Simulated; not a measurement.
# What PBE and CCSD(T) cost for AlBH3SO

AlBH3SO has 7 atoms, and is taken here with a charge of −1 and with spin multiplicity 1. A run at the CCSD(T)/def2-TZVPPD level (227 basis functions) took 1.7 min, on 2 threads of an Arm Neoverse V2. Every run below took under five minutes.

Neighbour distances include: Al–S 2.13 Å, Al–O 2.11 Å, Al–B 2.06 Å, O–H 0.96 to 1.01 Å. Single points, computed with an electronic-structure code. Settings: def2-TZVPPD (227 functions). Each run used 2 threads of an Arm Neoverse V2.
- PBE-D4: 3.8 s; energy −742.14414 hartree
- r²SCAN-D4: 6.5 s; energy −742.45696 hartree
- B3LYP-D4: 4.1 s; energy −742.62146 hartree
- PBE0-D4: 4.2 s; energy −742.19701 hartree, HOMO–LUMO gap 2.08 eV
- ωB97M-V: 19 s; energy −742.48618 hartree
- CCSD(T) (12 frozen orbitals): 1.7 min; energy −741.46127 hartree, correlation energy −0.68709 hartree

At the same numerical settings on the same kind of machine, r²SCAN-D4 took about 1.7 times as long as PBE-D4, ωB97M-V about 4.9 times and CCSD(T) about 27 times.

The CCSD(T) run was launched with `dft run in.yaml --threads 2 --pin off --events-out ev --progress --plain --max-ram 4352MiB`.

Each time is the wall time of a single run on a shared host, where other jobs can slow it. The times of the program are those of a development build of December 2026. Unless noted, its times include a search for a lower state from other starts. The results hold for the settings shown, and need not be converged.
